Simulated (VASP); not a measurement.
# The cost of calculations on Li2InP2HO8

The system is a periodic cell of composition Li2InP2HO8. A run at the r²SCAN level (28 atoms, 5×3×3 k mesh) finished in 8.5 min in VASP, on one NVIDIA H100 GPU and 4 MPI ranks on an AMD EPYC 7R13 (Zen 3). Every run below took under ten minutes.

Cell: 28 atoms, space group P2_1, edges of 4.893, 8.368 and 7.847 Å, angles of 90°, 103.3° and 90°, 11.17 Å³ per atom. Single points with forces, stress and field gradients, computed with VASP 6.6.1. Settings: a 5×3×3 k mesh; no spin polarisation.

| Method | Basis | Gap (eV) | Pressure (GPa) | Largest force (eV/Å) | Wall time | Hardware |
| --- | --- | --- | --- | --- | --- | --- |
| PBE | PAW (H, In_d, Li_sv, O, P), 650 eV | 3.91 | −0.7 | 0.158 | 3.9 min | 1 × NVIDIA H100 + 1 MPI rank, AMD EPYC 7R13 (Zen 3) |
| r²SCAN | PAW (H, In_d, Li_sv, O, P), 720 eV | 4.58 | −6.3 | 0.681 | 8.5 min | 1 × NVIDIA H100 + 4 MPI ranks, AMD EPYC 7R13 (Zen 3) |

No ratio is drawn from the two times, since the runs differ in hardware and settings. The time of r²SCAN includes a first step with PBE, which took 3.1 min. A busy host probably lengthened the runs of PBE and r²SCAN.

Each step of the r²SCAN run was launched with `mpirun -np 4 vasp_std > vasp.out`.

Times are wall-clock times, each measured once on a shared host, where other jobs can slow it. Other jobs may have used the GPU too. Gaps are read on the k mesh, which can miss the band edges. Results belong to these settings; their convergence is not shown here.
